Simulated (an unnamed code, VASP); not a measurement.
# BaPt2Cd4 at 2 levels of theory: results, times and hardware

The system is a crystal of composition BaPt2Cd4. A relaxation of cell and atoms at the r²SCAN level (14 atoms, 4×4×7 k mesh) took 35 min in VASP, on one NVIDIA H100 GPU and 1 MPI rank on an AMD EPYC 7R13 (Zen 3).

Starting cell: 14 atoms, space group P4_2/mnm, edges of 8.372, 8.372 and 4.462 Å, angles of 90°, 22.34 Å³ per atom. Relaxation of cell and atoms, run with VASP 6.6.1. Settings: plane waves to 600 eV with PAW (Ba_sv, Cd, Pt); a 4×4×7 k mesh; no spin polarisation. r²SCAN took 35 min on one NVIDIA H100 GPU and 1 MPI rank on an AMD EPYC 7R13 (Zen 3). Result: relaxed volume 22.90 Å³/atom, no gap.

The time of r²SCAN includes a first step with PBE, which took 2.8 min.

Starting cell: 14 atoms, space group P4_2/mnm, edges of 8.453, 8.453 and 4.478 Å, angles of 90°, 22.86 Å³ per atom. Relaxation of cell and atoms, run with the unnamed code. Settings: plane waves to 420 eV with PAW; a 4×4×8 k mesh; no spin polarisation; PBE. Result: relaxed volume 23.38 Å³/atom, no gap.

Each step of the r²SCAN run was launched with `mpirun -np 1 vasp_std > vasp.out`.

Each time is the wall time of a single run on a host shared with other jobs, which makes it rough. Other jobs may have used the GPU too. The unnamed code was a development build of December 2026. Results belong to these settings; their convergence is not shown here.
